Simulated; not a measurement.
# How long does PBE0 take for C2H4FMg?

C2H4FMg (SMILES C=[CH][MgH-][F]) has 8 atoms, and is taken here with a charge of −1 and with spin multiplicity 3, which need not be its ground state. A run at the PBE0/def2-TZVPD level (185 basis functions) finished in 24 s, on 2 threads of an Arm Neoverse V1.

Neighbour distances include: Mg–F 1.85 Å, Mg–C 2.17 Å, C–C 1.35 Å, Mg–H 1.78 Å. Single point, computed with an electronic-structure code. Settings: def2-TZVPD (185 functions); unrestricted. PBE0 took 24 s on 2 threads of an Arm Neoverse V1. Result: energy −378.22929 hartree.

Another geometry was used too. Neighbour distances include: Mg–F 1.78 Å, Mg–C 2.13 Å, C–C 1.32 Å, Mg–H 1.68 Å. Single point, computed with an electronic-structure code. Settings: def2-SVPD (116 functions); unrestricted; no search from other starts. r²SCAN-D4 took 5.1 s on 2 threads of an Arm Neoverse V1. Result: energy −378.14178 hartree.

The PBE0/def2-TZVPD run was launched with `dft run input.yaml --threads 2 --pin off --max-ram 4350MiB --events-out events.jsonl --progress --plain --runs-dir runs`.

Each time is the wall time of a single run on a host shared with other jobs, which makes it rough. The program was a development build of December 2026, and later builds may differ in speed. Unless noted, its times include a search for a lower state from other starts. The results hold for the settings shown, and need not be converged.
